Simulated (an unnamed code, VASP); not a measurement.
# What r²SCAN cost for Au12

The system is a supercell of composition Au12. A relaxation of the atoms and part of the cell at the r²SCAN+rVV10 level (12 atoms, 24×24×4 k mesh) took 8.5 min in the unnamed code, on 4 threads of an Intel Xeon Platinum 8488C (Sapphire Rapids).

Starting cell: 12 atoms, edges of 2.899, 2.899 and 28.406 Å, angles of 90°, 90° and 120°, 17.23 Å³ per atom. Relaxation of the atoms and part of the cell, computed with the unnamed code. Further output: fields on a grid. Settings: plane waves to 500 eV with PAW (an earlier set); a 24×24×4 k mesh; no spin polarisation. r²SCAN+rVV10 took 8.5 min on 4 threads of an Intel Xeon Platinum 8488C (Sapphire Rapids). Result: relaxed volume 17.22 Å³/atom, no gap.

Another structure of this composition: 12 atoms, edges of 2.940, 2.940 and 28.754 Å, angles of 90°, 90° and 120°, 17.94 Å³ per atom. Single point with forces and stress, computed with VASP 6.6.1. Settings: plane waves to 400 eV with PAW (Au); a 27×27×4 k mesh; no spin polarisation; PBE. Result: no gap, pressure 0.0 GPa.

The r²SCAN+rVV10 run was launched with `dft run input.yaml --threads 4 --pin off --max-ram 10240MiB --backend cpu --events-out ev --progress --plain --runs-dir out`.

Each time is the wall time of a single run on a host shared with other jobs, which makes it rough. The times of the unnamed code are those of a development build of December 2026. The results hold for the settings shown, and need not be converged.
